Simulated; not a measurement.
AlN2H: results and run times by method

AlN2H has 4 atoms, and is taken here as neutral and with spin multiplicity 5, which need not be its ground state. A run at the CCSD(T)/def2-QZVPP level (214 basis functions) needed 43 s, on 4 threads of an Arm Neoverse V2. Every run below took under five minutes.

Neighbour distances: Al–N 1.88 Å, N–N 1.30 Å, N–H 1.03 Å. Single points, computed with an electronic-structure code. Settings: unrestricted.

Method    Basis                       Energy (hartree)  Correlation energy (hartree)  Wall time  Hardware                                            Notes
LDA       cc-pVDZ (51 functions)      −350.39432        –                             6.0 s      1 thread, Intel Xeon at 2.5 GHz
PBE       cc-pVDZ (51 functions)      −352.09048        –                             8.5 s      1 thread, Intel Xeon at 2.5 GHz
r²SCAN    cc-pVDZ (51 functions)      −352.27405        –                             15 s       1 thread, Intel Xeon at 2.5 GHz
HF        cc-pVDZ (51 functions)      −351.28457        –                             4.9 s      1 thread, Intel Xeon at 2.5 GHz
B3LYP     cc-pVDZ (51 functions)      −352.36193        –                             7.5 s      1 thread, Intel Xeon at 2.5 GHz
PBE0      cc-pVDZ (51 functions)      −352.11364        –                             8.5 s      1 thread, Intel Xeon at 2.5 GHz
ωB97M-V   cc-pVDZ (51 functions)      −352.28429        –                             20 s       1 thread, Intel Xeon at 2.5 GHz
B2PLYP    cc-pVDZ (51 functions)      −352.12084        –                             8.5 s      1 thread, Intel Xeon at 2.5 GHz                     7 frozen orbitals
RPA@PBE   cc-pVDZ (51 functions)      −351.77366        −0.53014                      21 s       1 thread, Intel Xeon at 2.5 GHz                     7 frozen orbitals
CCSD(T)   cc-pVDZ (51 functions)      −351.61924        −0.33467                      21 s       1 thread, Intel Xeon at 2.5 GHz                     7 frozen orbitals
CCSD(T)   def2-TZVPP (118 functions)  −351.73924        −0.41322                      17 s       1 × NVIDIA H100 + 2 threads, AMD EPYC 7R13 (Zen 3)  7 frozen orbitals
CCSD(T)   def2-QZVPP (214 functions)  −351.77794        −0.43988                      43 s       4 threads, Arm Neoverse V2                          7 frozen orbitals
CCSDT(Q)  cc-pVDZ (51 functions)      −351.62168        −0.33711                      2.6 min    1 thread, Intel Xeon at 2.5 GHz                     7 frozen orbitals

No ratio to PBE/cc-pVDZ is drawn for the higher levels, because of different hardware or settings or searches for a lower state. CCSDT(Q)/cc-pVDZ lies 2.44 millihartree below CCSD(T)/cc-pVDZ. A busy host probably lengthened several of these runs.

The CCSD(T)/def2-QZVPP run was launched with:
    dft run in.yaml --threads 4 --pin off --events-out ev --progress --plain --max-ram 9574MiB

Times are wall-clock times, each measured once on a host shared with other jobs, which makes it rough. Other jobs may have used the GPU too. The program was a development build of December 2026, and later builds may differ in speed. Unless noted, its times include a search for a lower state from other starts. The results hold for the settings shown, and need not be converged.
